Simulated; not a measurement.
# What r²SCAN and CCSD(T) cost for C5H6N2S

C5H6N2S (SMILES C=Cc1cn(S)cn1) has 14 atoms, and is taken here as neutral and with spin multiplicity 1. A run at the CCSD(T)/def2-SVP level (146 basis functions) finished in 38 s, on 2 threads of an Intel Xeon Platinum 8488C (Sapphire Rapids). Every run below took under a minute.

Neighbour distances include: N–S 1.72 Å, C–N 1.30 to 1.39 Å, C–C 1.34 to 1.45 Å, S–H 1.36 Å. Single points, computed with an electronic-structure code. Each run used 2 threads of an Intel Xeon Platinum 8488C (Sapphire Rapids).

| Method | Basis | Energy (hartree) | Correlation energy (hartree) | Wall time | Notes |
| --- | --- | --- | --- | --- | --- |
| MP2 | def2-TZVPP (343 functions) | −700.70144 | −1.36675 | 17 s | 12 frozen orbitals |
| CCSD(T) | def2-SVP (146 functions) | −700.06711 | −1.20835 | 38 s | 12 frozen orbitals |

No ratio is drawn from the two times, since the runs differ in settings.

Another geometry was used too. Neighbour distances include: N–S 1.71 Å, C–N 1.29 to 1.38 Å, C–C 1.33 to 1.44 Å, S–H 1.34 Å. Single point, run with an electronic-structure code. Settings: def2-SVP (146 functions); no search from other starts. r²SCAN-D4 took 2.8 s on 2 threads of an Intel Xeon Platinum 8488C (Sapphire Rapids). Result: energy −701.24331 hartree, HOMO–LUMO gap 4.06 eV.

The CCSD(T)/def2-SVP run was launched with `dft run input.yaml --threads 2 --pin off --max-ram 5220MiB --events-out events.jsonl --progress --plain --runs-dir runs`.

Times are wall-clock times, each measured once on a shared host, where other jobs can slow it. The program was a development build of December 2026, and later builds may differ in speed. Unless noted, its times include a search for a lower state from other starts. Results belong to these settings; their convergence is not shown here.
